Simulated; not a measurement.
# What r²SCAN and CCSD(T) cost for CH9NOSi3

CH9NOSi3 (SMILES N[Si]([SiH3])([SiH3])C=O) has 15 atoms, and is taken here as neutral and with spin multiplicity 1. A run at the CCSD(T)/def2-SVP level (141 basis functions) needed 15 s, on 2 threads of an Intel Xeon 6975P-C (Granite Rapids). Every run below took under a minute.

Neighbour distances include: Si–Si 2.37 to 2.38 Å, Si–N 1.73 Å, Si–C 1.94 Å, C–O 1.21 Å. Single points, run with an electronic-structure code. Each one ran with 2 threads of an Intel Xeon 6975P-C (Granite Rapids).

| Method | Basis | Energy (hartree) | Correlation energy (hartree) | Wall time | Notes |
| --- | --- | --- | --- | --- | --- |
| MP2 | def2-TZVPP (345 functions) | −1040.29465 | −0.97390 | 13 s | 18 frozen orbitals |
| CCSD(T) | def2-SVP (141 functions) | −1039.68677 | −0.88287 | 15 s | 18 frozen orbitals |

No ratio is drawn from the two times, since the runs differ in settings.

Another geometry was used too. Neighbour distances include: Si–Si 2.33 to 2.34 Å, Si–N 1.73 Å, Si–C 1.91 Å, C–O 1.21 Å. Single point, run with an electronic-structure code. Settings: def2-SVP (141 functions); no search from other starts. r²SCAN-D4 took 1.9 s on 2 threads of an Intel Xeon 6975P-C (Granite Rapids). Result: energy −1041.38704 hartree, HOMO–LUMO gap 3.28 eV.

The CCSD(T)/def2-SVP run was launched with `dft run input.yaml --threads 2 --pin off --max-ram 5220MiB --events-out events.jsonl --progress --plain --runs-dir runs`.

Times are wall-clock times, each measured once on a shared host, where other jobs can slow it. The times of the program are those of a development build of December 2026. Unless noted, its times include a search for a lower state from other starts. Results belong to these settings; their convergence is not shown here.
